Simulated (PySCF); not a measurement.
C2H8BOP: results and run times by method

C2H8BOP (SMILES C=CO[BH2-][PH3+]) has 13 atoms, and is taken here as neutral and with spin multiplicity 1. An NMR calculation at the B3LYP/pcSseg-2 level (299 basis functions) needed 36 s in PySCF, on 1 thread of an Arm Neoverse V1. Every run below took under a minute.

Neighbour distances include: B–P 1.98 Å, C–O 1.34 Å, B–O 1.44 Å, C–C 1.34 Å. NMR calculations, computed with PySCF 2.14.0 (with in-house routines). Settings: pcSseg-2 (299 functions); density fitting.

Method  Mean C shielding (ppm)  Mean H shielding (ppm)  HOMO–LUMO gap (eV)  Wall time  Hardware
LDA     48.7                    26.31                   3.61                44 s       1 thread, Arm Neoverse V1
PBE     53.0                    26.82                   3.59                51 s       1 thread, Arm Neoverse V1
B3LYP   50.7                    27.15                   5.24                36 s       1 thread, Arm Neoverse V1
PBE0    55.3                    26.96                   5.68                27 s       1 thread, Arm Neoverse V2

At the same numerical settings on the same kind of machine, B3LYP took about 0.70 times as long as PBE. A ratio under one can come from fewer iterations or a quieter host. No ratio to PBE is drawn for PBE0, since the runs differ in hardware.

Each time is the wall time of a single run on a host shared with other jobs, which makes it rough. Results belong to these settings; their convergence is not shown here.
